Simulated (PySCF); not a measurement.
What OPBE and PBE0 cost for C6H7N

C6H7N (SMILES C#CC1CC(=N)C1) has 14 atoms, and is taken here as neutral and with spin multiplicity 1. An NMR calculation at the PBE0/pcSseg-1 level (154 basis functions) finished in 15 s in PySCF, on 1 thread of an Arm Neoverse V1.

Neighbour distances: C–N 1.25 Å, C–C 1.20 to 1.55 Å, N–H 1.02 Å, C–H 1.05 to 1.09 Å. NMR calculations, run with PySCF 2.14.0 (with in-house routines). Settings: pcSseg-1 (154 functions); density fitting. Each one ran with 1 thread of an Arm Neoverse V1.

Method  Mean C shielding (ppm)  Mean H shielding (ppm)  HOMO–LUMO gap (eV)  Wall time  Notes
OPBE    113.6                   27.65                   4.55                30 s       also fields on a grid
PBE0    109.9                   27.77                   7.03                15 s       also field gradients

No ratio is drawn from the two times, since the runs differ in settings.

Each time is the wall time of a single run on a shared host, where other jobs can slow it. Results belong to these settings; their convergence is not shown here.
